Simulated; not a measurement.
# CH6Si3 at 2 levels of theory: results, times and hardware

CH6Si3 (SMILES C1[SiH2][Si][SiH2]1) has 10 atoms, and is taken here as neutral and with spin multiplicity 1. A run at the r²SCAN-D4/def2-SVP level (98 basis functions) needed 5.1 s, on 2 threads of an Intel Xeon at 2.5 GHz (Skylake/Cascade Lake). Every run below took under ten seconds.

Neighbour distances: Si–Si 2.35 to 2.36 Å, Si–C 1.92 Å, Si–H 1.47 to 1.48 Å, C–H 1.09 Å. Single points, computed with an electronic-structure code. Each run used 2 threads of an Intel Xeon at 2.5 GHz (Skylake/Cascade Lake).
- r²SCAN-D4 (def2-SVP, 98 functions; no search from other starts): 5.1 s; energy −909.69845 hartree
- HF (STO-3G, 38 functions): 1.1 s; energy −897.63763 hartree

No ratio is drawn from the two times, since the runs differ in settings.

The r²SCAN-D4/def2-SVP run was launched with `dft run input.yaml --threads 2 --pin off --max-ram 4350MiB --events-out events.jsonl --progress --plain --runs-dir runs`.

Times are wall-clock times, each measured once on a host shared with other jobs, which makes it rough. The program was a development build of December 2026, and later builds may differ in speed. Unless noted, its times include a search for a lower state from other starts. The results hold for the settings shown, and need not be converged.
